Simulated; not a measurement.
# The cost of calculations on CHOS

CHOS has 4 atoms, and is taken here with a charge of +1 and with spin multiplicity 1. A run at the CCSD(T)/def2-TZVPP level (118 basis functions) needed 3.4 s, on 2 threads of an Arm Neoverse V2. Every run below took under ten seconds.

Neighbour distances: S–O 1.43 Å, C–S 1.52 Å, C–H 1.09 Å. Single points, run with an electronic-structure code. Settings: def2-TZVPP (118 functions). Each one ran with 2 threads of an Arm Neoverse V2.

| Method | Energy (hartree) | Correlation energy (hartree) | HOMO–LUMO gap (eV) | Wall time | Notes |
| --- | --- | --- | --- | --- | --- |
| PBE-D4 | −511.40216 | – | – | 0.75 s |  |
| r²SCAN-D4 | −511.59943 | – | – | 1.6 s |  |
| B3LYP-D4 | −511.69501 | – | – | 0.90 s |  |
| PBE0-D4 | −511.40951 | – | 4.19 | 0.85 s |  |
| ωB97M-V | −511.61605 | – | – | 2.7 s |  |
| CCSD(T) | −510.99983 | −0.61301 | – | 3.4 s | 7 frozen orbitals |

With matching settings and hardware, ωB97M-V took about 1.7 times as long as r²SCAN-D4, and CCSD(T) about 2.1 times. No ratio to r²SCAN-D4 is drawn for B3LYP-D4 or PBE0-D4, because of a very short run.

The CCSD(T) run was launched with `dft run in.yaml --threads 2 --pin off --events-out ev --progress --plain --max-ram 4352MiB`.

Each time is the wall time of a single run on a shared host, where other jobs can slow it. The times of the program are those of a development build of December 2026. Unless noted, its times include a search for a lower state from other starts. The results hold for the settings shown, and need not be converged.
